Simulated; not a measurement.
# C2H6BNS at 8 levels of theory: results, times and hardware

C2H6BNS has 11 atoms, and is taken here as neutral and with spin multiplicity 1. A run at the CCSD(T)/def2-TZVPP level (250 basis functions) finished in 2.4 min, on 4 threads of an Arm Neoverse V1. Every run below took under five minutes.

Neighbour distances include: C–S 1.77 Å, B–S 1.87 Å, C–N 1.33 Å, C–C 1.38 Å. Single points, run with an electronic-structure code. Each one ran with 4 threads of an Arm Neoverse V1.

| Method | Basis | Energy (hartree) | Correlation energy (hartree) | HOMO–LUMO gap (eV) | Dipole (D) | Wall time | Notes |
| --- | --- | --- | --- | --- | --- | --- | --- |
| PBE-D4 | def2-TZVPP (250 functions) | −557.29756 | – | 3.10 | 6.17 | 2.8 s | also forces |
| r²SCAN-D4 | def2-TZVPP (250 functions) | −557.55220 | – | 3.53 | 6.28 | 5.5 s | also forces |
| B3LYP-D4 | def2-TZVPP (250 functions) | −557.70976 | – | 4.80 | 6.20 | 4.9 s | also forces |
| PBE0-D4 | def2-TZVPP (250 functions) | −557.34619 | – | 5.25 | – | 3.0 s |  |
| ωB97X-V | def2-TZVPP (250 functions) | −557.56277 | – | 9.76 | – | 8.0 s |  |
| B2PLYP | def2-TZVPP (250 functions) | −557.39837 | – | – | – | 6.0 s | 9 frozen orbitals |
| MP2 | def2-QZVPP (478 functions) | −556.83952 | −0.88661 | – | – | 25 s | 9 frozen orbitals |
| CCSD(T) | def2-TZVPP (250 functions) | −556.84346 | −0.90907 | – | – | 2.4 min | 9 frozen orbitals |

With matching settings and hardware, r²SCAN-D4/def2-TZVPP took about 2.0 times as long as PBE-D4/def2-TZVPP, and B3LYP-D4/def2-TZVPP about 1.7 times. No ratio to PBE-D4/def2-TZVPP is drawn for the other higher levels, since the runs differ in settings.

The CCSD(T)/def2-TZVPP run was launched with `dft run in.yaml --threads 4 --pin off --events-out ev --progress --plain --max-ram 10444MiB`.

Times are wall-clock times, each measured once on a host shared with other jobs, which makes it rough. The program was a development build of December 2026, and later builds may differ in speed. Unless noted, its times include a search for a lower state from other starts. The results hold for the settings shown, and need not be converged.
